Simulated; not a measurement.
# The cost of calculations on C4H5BrOSi

C4H5BrOSi (SMILES [SiH3]c1coc(Br)c1) has 12 atoms, and is taken here as neutral and with spin multiplicity 1. A run at the CCSD(T)/def2-SVP level (145 basis functions) finished in 96 s, on 2 threads of an Intel Xeon at 2.5 GHz (Skylake/Cascade Lake). Every run below took under five minutes.

Neighbour distances include: C–Br 1.86 Å, Si–C 1.88 Å, C–O 1.36 to 1.37 Å, C–C 1.38 to 1.45 Å. Single points, run with an electronic-structure code. Hardware for each run: 2 threads of an Intel Xeon at 2.5 GHz (Skylake/Cascade Lake).
- MP2 (def2-TZVPP, 315 functions; 19 frozen orbitals): 47 s; energy −3091.91107 hartree, correlation energy −1.26485 hartree
- CCSD(T) (def2-SVP, 145 functions; 19 frozen orbitals): 96 s; energy −3091.08162 hartree, correlation energy −1.11401 hartree

No cost ratio is given, since the runs differ in settings.

Another geometry was used too. Neighbour distances include: C–Br 1.87 Å, Si–C 1.88 Å, C–O 1.34 to 1.35 Å, C–C 1.36 to 1.43 Å. Single point, run with an electronic-structure code. Settings: def2-SVP (145 functions); no search from other starts. r²SCAN-D4 took 6.3 s on 2 threads of an Intel Xeon at 2.5 GHz (Skylake/Cascade Lake). Result: energy −3093.53624 hartree, HOMO–LUMO gap 4.72 eV.

The CCSD(T)/def2-SVP run was launched with `dft run input.yaml --threads 2 --pin off --max-ram 5220MiB --events-out events.jsonl --progress --plain --runs-dir runs`.

Times are wall-clock times, each measured once on a shared host, where other jobs can slow it. The times of the program are those of a development build of December 2026. Unless noted, its times include a search for a lower state from other starts. The results hold for the settings shown, and need not be converged.
